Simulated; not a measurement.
C3H7O: results and run times by method

C3H7O (SMILES [CH2]OCC) has 11 atoms, and is taken here as neutral and with spin multiplicity 2. A run at the CCSD(T)/def2-TZVPP level (222 basis functions) finished in 14 min, on 4 threads of an Arm Neoverse V2.

Neighbour distances: C–O 1.34 to 1.42 Å, C–C 1.51 Å, C–H 1.08 to 1.10 Å. Single points, run with an electronic-structure code. Settings: unrestricted. Each run used 4 threads of an Arm Neoverse V2.

Method        Basis                       Energy (hartree)  Correlation energy (hartree)  Dipole (D)  Wall time  Notes
BLYP-D4       def2-TZVPP (222 functions)  −193.69209        –                             –           2.3 s
revPBE-D4     def2-TZVPP (222 functions)  −193.71865        –                             –           2.2 s
B97M-V        def2-TZVPP (222 functions)  −193.73430        –                             –           9.5 s
r²SCAN-D4     def2-TZVPP (222 functions)  −193.64854        –                             1.29        4.7 s      also forces
CAM-B3LYP-D4  def2-TZVPP (222 functions)  −193.67136        –                             –           3.3 s
HSE06-D4      def2-TZVPP (222 functions)  −193.52356        –                             –           3.1 s
PBE0-D4       def2-TZVPP (222 functions)  −193.53489        –                             –           2.9 s
B2PLYP        def2-TZVPP (222 functions)  −193.59311        –                             –           4.3 s      4 frozen orbitals
MP2           def2-QZVPP (438 functions)  −193.35378        −0.78491                      –           20 s       4 frozen orbitals
RPA@PBE       def2-TZVPP (222 functions)  −193.74125        −1.22647                      –           5.5 s      4 frozen orbitals
CCSD(T)       def2-TZVPP (222 functions)  −193.36322        −0.80376                      –           14 min     4 frozen orbitals

No ratio to BLYP-D4/def2-TZVPP is drawn for the higher levels, because of different settings or searches for a lower state.

The CCSD(T)/def2-TZVPP run was launched with:
    dft run in.yaml --threads 4 --pin off --events-out ev --progress --plain --max-ram 10444MiB

Times are wall-clock times, each measured once on a host shared with other jobs, which makes it rough. The program was a development build of December 2026, and later builds may differ in speed. Unless noted, its times include a search for a lower state from other starts. Results belong to these settings; their convergence is not shown here.
